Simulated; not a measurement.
# What r²SCAN and CCSD(T) cost for C4H6OS

C4H6OS (SMILES C=C(O)C=CS) has 12 atoms, and is taken here as neutral and with spin multiplicity 1. A run at the CCSD(T)/def2-SVP level (118 basis functions) took 24 s, on 2 threads of an Arm Neoverse V1. Every run below took under a minute.

Neighbour distances include: C–S 1.76 Å, C–O 1.36 Å, C–C 1.35 to 1.46 Å, S–H 1.35 Å. Single points, run with an electronic-structure code. Each one ran with 2 threads of an Arm Neoverse V1.

| Method | Basis | Energy (hartree) | Correlation energy (hartree) | Wall time | Notes |
| --- | --- | --- | --- | --- | --- |
| MP2 | def2-TZVPP (281 functions) | −628.47576 | −1.05705 | 12 s | 10 frozen orbitals |
| CCSD(T) | def2-SVP (118 functions) | −627.94703 | −0.93230 | 24 s | 10 frozen orbitals |

No cost ratio is given, since the runs differ in settings.

Another geometry was used too. Neighbour distances include: C–S 1.75 Å, C–O 1.36 Å, C–C 1.34 to 1.45 Å, S–H 1.34 Å. Single point, computed with an electronic-structure code. Settings: def2-SVP (118 functions); no search from other starts. r²SCAN-D4 took 3.3 s on 2 threads of an Arm Neoverse V1. Result: energy −628.95347 hartree, HOMO–LUMO gap 3.66 eV.

The CCSD(T)/def2-SVP run was launched with `dft run input.yaml --threads 2 --pin off --max-ram 5220MiB --events-out events.jsonl --progress --plain --runs-dir runs`.

Times are wall-clock times, each measured once on a host shared with other jobs, which makes it rough. The times of the program are those of a development build of December 2026. Unless noted, its times include a search for a lower state from other starts. Results belong to these settings; their convergence is not shown here.
